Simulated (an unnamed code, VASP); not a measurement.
# LuH2 at 7 levels of theory: results, times and hardware

The system is a crystal of composition LuH2. A run at the B3LYP level (3 atoms, 5×5×5 k mesh) needed 11 s in the unnamed code, on one NVIDIA H100 GPU and 2 threads of an AMD EPYC 7R13 (Zen 3).

Cell: 3 atoms, space group Fm-3m, edges of 3.559 Å, angles of 60°, 10.62 Å³ per atom. Single points with forces and stress, computed with the unnamed code. Settings: no spin polarisation.

| Method | Basis | k mesh | Gap (eV) | Pressure (GPa) | Wall time | Hardware | Notes |
| --- | --- | --- | --- | --- | --- | --- | --- |
| PBE | PAW, 420 eV | 6×6×6 | none | −0.7 | 2.2 s | 1 thread, Intel Xeon at 2.5 GHz (Skylake/Cascade Lake) |  |
| r²SCAN | PAW, 500 eV | 6×6×6 | none | −2.2 | 1.2 s | 2 threads, Arm Neoverse V2 |  |
| HF | PAW, 420 eV | 5×5×5 | none | 9.9 | 18 s | 1 × NVIDIA H100 + 2 threads, AMD EPYC 7R13 (Zen 3) |  |
| B3LYP | PAW, 420 eV | 5×5×5 | none | 1.6 | 11 s | 1 × NVIDIA H100 + 2 threads, AMD EPYC 7R13 (Zen 3) |  |
| PBE0 | PAW, 420 eV | 5×5×5 | none | −0.3 | 12 s | 1 × NVIDIA H100 + 2 threads, AMD EPYC 7R13 (Zen 3) | also fields on a grid |
| PBEsol0 | PAW, 420 eV | 5×5×5 | none | −2.8 | 13 s | 1 × NVIDIA H100 + 2 threads, AMD EPYC 7R13 (Zen 3) |  |

No ratio to PBE is drawn for the higher levels, since the runs differ in hardware and settings.

The starting cell is the same as above. Relaxations of cell and atoms, run with VASP 6.6.1. Settings: plane waves to 600 eV with PAW (H, Lu); a 14×14×14 k mesh; no spin polarisation.

| Method | Relaxed volume (Å³/atom) | Gap (eV) |
| --- | --- | --- |
| PBEsol | 10.20 | none |
| r²SCAN | 10.46 | none |

The cell relaxes to 10.46 Å³ per atom with r²SCAN, against 10.20 with PBEsol.

Each step of the r²SCAN (VASP) run was launched with `mpirun -np 1 vasp_std > vasp.out`.

Each time is the wall time of a single run on a host shared with other jobs, which makes it rough. Other jobs may have used the GPU too. The times of the unnamed code are those of a development build of December 2026. The results hold for the settings shown, and need not be converged.
